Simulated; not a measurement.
# What PBE and r²SCAN cost for Zn12NS11

The system is a supercell of composition Zn12NS11. A run at the r²SCAN level (24 atoms, 3×3×2 k mesh) finished in 3.9 min, on 4 threads of an Arm Neoverse V1. Every run below took under ten minutes.

Starting cell: 24 atoms, edges of 6.621, 6.621 and 12.520 Å, angles of 90°, 90° and 120°, 19.81 Å³ per atom. Relaxation of the atoms, run with an electronic-structure code. Further output: populations and field gradients. Settings: plane waves to 420 eV with PAW; a 3×3×2 k mesh; spin-polarised. PBE took 5.3 min on 4 threads of an Arm Neoverse V1. Result: no gap.

Cell: 24 atoms, edges of 6.621, 6.621 and 12.520 Å, angles of 90°, 90° and 120°, 19.81 Å³ per atom. Its atoms' positions may differ from those above. Single point with forces, stress, populations, fields on a grid and field gradients, run with an electronic-structure code. Settings: plane waves to 500 eV with PAW; a 3×3×2 k mesh; spin-polarised. r²SCAN took 3.9 min on 4 threads of an Arm Neoverse V1. Result: no gap, pressure −4.0 GPa, largest force 0.078 eV/Å, net moment 0.28 μB.

The r²SCAN run was launched with `dft run input.yaml --threads 4 --pin off --max-ram 8192MiB --backend cpu --events-out ev --progress --plain --runs-dir out`.

Each time is the wall time of a single run on a host shared with other jobs, which makes it rough. The program was a development build of December 2026, and later builds may differ in speed. With spin, its times can include a search for a lower state. Some runs may not have reached the lowest state. The results hold for the settings shown, and need not be converged.
